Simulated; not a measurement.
# Timings for SnSiPH4Cl: B97 and ωB97M-V

SnSiPH4Cl has 8 atoms, and is taken here with a charge of +1 and with spin multiplicity 2. A run at the ωB97M-V/def2-TZVPP level (232 basis functions) finished in 21 s, on 4 threads of an Arm Neoverse V1. Every run below took under a minute.

Neighbour distances include: Sn–Cl 2.30 Å, Sn–P 2.51 Å, Sn–Si 2.44 Å, Si–P 2.17 Å. The geometry need not be a minimum. Single point, computed with an electronic-structure code. Settings: def2-TZVP (185 functions); restricted open-shell; core potential. B97 took 59 s on 4 threads of an Arm Neoverse V1. Result: energy −1307.38489 hartree.

Another geometry was used too. Neighbour distances include: Sn–Cl 2.26 Å, Sn–P 2.44 Å, Sn–Si 2.41 Å, Si–P 2.09 Å. The geometry need not be a minimum. Single point, computed with an electronic-structure code. Settings: def2-TZVPP (232 functions); restricted open-shell; core potential. ωB97M-V took 21 s on 4 threads of an Arm Neoverse V1. Result: energy −1307.36923 hartree.

The ωB97M-V/def2-TZVPP run was launched with `dft run in.yaml --threads 4 --pin off --events-out ev --progress --plain --max-ram 10444MiB`.

Each time is the wall time of a single run on a host shared with other jobs, which makes it rough. The times of the program are those of a development build of December 2026. Unless noted, its times include a search for a lower state from other starts. Results belong to these settings; their convergence is not shown here.
